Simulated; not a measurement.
# Timings for Cd4TeSe3: PBE, r²SCAN and more

The system is a periodic cell of composition Cd4TeSe3. A relaxation of cell and atoms at the r²SCAN level (16 atoms, 4×4×4 k mesh) finished in 8.5 min, on 8 threads of an Arm Neoverse V2. Every run below took under ten minutes.

Starting cell: 16 atoms, space group P1, edges of 7.542, 7.542 and 8.708 Å, angles of 90°, 106.8° and 99.6°, 29.19 Å³ per atom. Relaxations of cell and atoms, computed with an electronic-structure code. Settings: a 4×4×4 k mesh; no spin polarisation.

| Method | Basis | Relaxed volume (Å³/atom) | Gap (eV) | Wall time | Hardware |
| --- | --- | --- | --- | --- | --- |
| PBE | PAW (an earlier set), 420 eV | 31.26 | 0.43 | 3.0 min | 8 threads, Intel Xeon Platinum 8375C (Ice Lake) |
| PBEsol | PAW (an earlier set), 420 eV | 29.37 | 0.45 | 2.3 min | 8 threads, Intel Xeon Platinum 8375C (Ice Lake) |
| r²SCAN | PAW (an earlier set), 500 eV | 30.33 | 0.97 | 8.5 min | 8 threads, Arm Neoverse V2 |

No ratio to PBE is drawn for r²SCAN, since the runs differ in hardware and settings.

The r²SCAN run was launched with `dft run input.yaml --threads 8 --pin off --max-ram 22528MiB --backend cpu --events-out ev --progress --plain --runs-dir out`.

Each time is the wall time of a single run on a host shared with other jobs, which makes it rough. The program was a development build of December 2026, and later builds may differ in speed. Gaps are read on the k mesh, which can miss the band edges. The results hold for the settings shown, and need not be converged.
